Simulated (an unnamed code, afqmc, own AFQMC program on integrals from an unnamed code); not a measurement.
The cost of calculations on AlNH

AlNH has 3 atoms, and is taken here as neutral and with spin multiplicity 2.

Neighbour distances: Al–N 1.73 Å, Al–H 1.58 Å. The geometry need not be a minimum. Single points, run with the unnamed code.

Method         Basis                       Energy (hartree)  Correlation energy (hartree)  Wall time  Hardware                                            Notes
LDA            cc-pVDZ (37 functions)      −296.11726        –                             1.2 s      1 thread, AMD EPYC 7R13 (Zen 3)                     unrestricted
PBE            cc-pVDZ (37 functions)      −297.43736        –                             1.7 s      1 thread, AMD EPYC 7R13 (Zen 3)                     unrestricted
r²SCAN         cc-pVDZ (37 functions)      −297.58047        –                             2.8 s      1 thread, AMD EPYC 7R13 (Zen 3)                     unrestricted
HF             cc-pVDZ (37 functions)      −296.82393        –                             1.2 s      1 thread, AMD EPYC 7R13 (Zen 3)                     unrestricted
B3LYP          cc-pVDZ (37 functions)      −297.66002        –                             1.1 s      1 thread, AMD EPYC 7R13 (Zen 3)                     unrestricted
HSE06          cc-pVDZ (37 functions)      −297.44615        –                             1.4 s      1 thread, AMD EPYC 7R13 (Zen 3)                     unrestricted
PBE0           cc-pVDZ (37 functions)      −297.45450        –                             1.1 s      1 thread, AMD EPYC 7R13 (Zen 3)                     unrestricted
PBE-QIDH       cc-pVDZ (37 functions)      −297.33508        –                             1.6 s      1 thread, AMD EPYC 7R13 (Zen 3)                     6 frozen orbitals; unrestricted
MP2            6-31G* (36 functions)       −296.98314        −0.17729                      1.1 s      1 thread, Arm Neoverse V1                           no frozen orbitals; unrestricted; density fitting
RPA@PBE        cc-pVDZ (37 functions)      −297.15682        −0.36403                      2.4 s      1 thread, AMD EPYC 7R13 (Zen 3)                     6 frozen orbitals; unrestricted
MRCISD+Q(3,3)  cc-pVDZ (37 functions)      −297.04770        –                             1.6 s      1 thread, AMD EPYC 7R13 (Zen 3)                     frozen core; restricted open-shell
CCSD(T)        cc-pVDZ (37 functions)      −297.04873        −0.22480                      7.5 s      1 thread, AMD EPYC 7R13 (Zen 3)                     6 frozen orbitals; unrestricted
CCSD(T)        def2-QZVPP (157 functions)  −297.14896        −0.28797                      29 s       1 × NVIDIA H100 + 2 threads, AMD EPYC 7R13 (Zen 3)  6 frozen orbitals; unrestricted
CCSDT(Q)       cc-pVDZ (37 functions)      −297.05350        −0.22957                      16 s       1 thread, AMD EPYC 7R13 (Zen 3)                     6 frozen orbitals; unrestricted
CCSDTQ         cc-pVDZ (37 functions)      −297.05292        −0.22898                      2.0 min    1 × NVIDIA H100 + 2 threads, AMD EPYC 7R13 (Zen 3)  6 frozen orbitals; unrestricted
full CI        6-31G (24 functions)        −296.91999        –                             7.0 s      1 × NVIDIA H100 + 1 thread, AMD EPYC 7R13 (Zen 3)   6 frozen orbitals; restricted open-shell

No ratio to PBE/cc-pVDZ is drawn for the higher levels, because of different hardware or settings or searches for a lower state. ⟨S²⟩ of the unrestricted determinant reaches 1.25, against 0.75 for a pure spin state. CCSDTQ/cc-pVDZ lies 4.19 millihartree below CCSD(T)/cc-pVDZ. The T1 diagnostic reaches 0.099, so coupled cluster is less dependable here than usual.

The geometry is the same as above. Single point, run with afqmc (an in-house AFQMC program). Settings: cc-pVQZ (144 functions); unrestricted; 9 correlated electrons; integrals made beforehand. AFQMC/HF (phaseless, with the HF trial state; statistical error 2.47 millihartree) result: energy −297.14480 hartree.

The AFQMC/HF/cc-pVQZ run was launched with:
    afqmc ham --method phaseless --trial hf --walkers 200 --populations 10 --least-time 40 --time-step 0.005 --steps-per-block 20 --equilibration-blocks 112 --max-blocks 4000 --target-error 0.0009000000000000001 --factor-cut 1e-05 --start spin_pure --seed 8569 --taylor-order 6

Times are wall-clock times, each measured once on a shared host, where other jobs can slow it. Other jobs may have used the GPU too. The times of the unnamed code are those of a development build of December 2026. Unless noted, its times include a search for a lower state from other starts. The results hold for the settings shown, and need not be converged.
